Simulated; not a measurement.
# How long does CCSDT(Q) take for TiNH2?

TiNH2 has 4 atoms, and is taken here as neutral and with spin multiplicity 4, which need not be its ground state. A run at the CCSDT(Q)/def2-SVP level (55 basis functions) needed 2.2 min, on 1 thread of an Arm Neoverse V2.

Neighbour distances: Ti–N 1.87 Å, N–H 1.01 to 1.02 Å. Single points, run with an electronic-structure code. Each run used 1 thread of an Arm Neoverse V2.

| Method | Basis | Energy (hartree) | Correlation energy (hartree) | Dipole (D) | Wall time | Notes |
| --- | --- | --- | --- | --- | --- | --- |
| BLYP | def2-SVP (55 functions) | −905.19645 | – | – | 42 s | unrestricted |
| PBE | def2-SVP (55 functions) | −904.89945 | – | – | 27 s | unrestricted |
| B97M-V | def2-SVP (55 functions) | −904.97428 | – | – | 77 s | unrestricted |
| r²SCAN | def2-SVP (55 functions) | −905.13649 | – | 0.18 | 84 s | unrestricted; also forces |
| HF | def2-SVP (55 functions) | −903.87787 | – | – | 2.9 s | unrestricted |
| B3LYP | def2-SVP (55 functions) | −905.21307 | – | – | 8.5 s | unrestricted |
| PBE0 | def2-SVP (55 functions) | −904.93309 | – | 0.37 | 13 s | unrestricted; also forces |
| ωB97M-V | def2-SVP (55 functions) | −905.11034 | – | 0.34 | 78 s | unrestricted; also forces |
| B2PLYP | def2-SVP (55 functions) | −904.87993 | – | – | 18 s | 10 frozen orbitals; unrestricted |
| RPA@PBE | def2-SVP (55 functions) | −904.23286 | −0.39959 | – | 24 s | 10 frozen orbitals; unrestricted |
| FIC-NEVPT4(SD)(5,7) | STO-3G (25 functions) | −894.65471 | – | – | 1.9 s | restricted open-shell; no search from other starts |
| CCSD(T) | def2-SVP (55 functions) | −904.11155 | −0.23368 | – | 61 s | 10 frozen orbitals; unrestricted; also forces |
| CCSDT(Q) | def2-SVP (55 functions) | −904.11312 | −0.23524 | – | 2.2 min | 10 frozen orbitals; unrestricted |

No ratio to PBE/def2-SVP is drawn for the higher levels, because of different settings or searches for a lower state. CCSDT(Q)/def2-SVP lies 1.57 millihartree below CCSD(T)/def2-SVP.

The CCSDT(Q)/def2-SVP run was launched with `dft run in.yaml --threads 1 --pin off --events-out ev --progress --plain --max-ram 2393MiB`.

Each time is the wall time of a single run on a shared host, where other jobs can slow it. The program was a development build of December 2026, and later builds may differ in speed. Unless noted, its times include a search for a lower state from other starts. The results hold for the settings shown, and need not be converged.
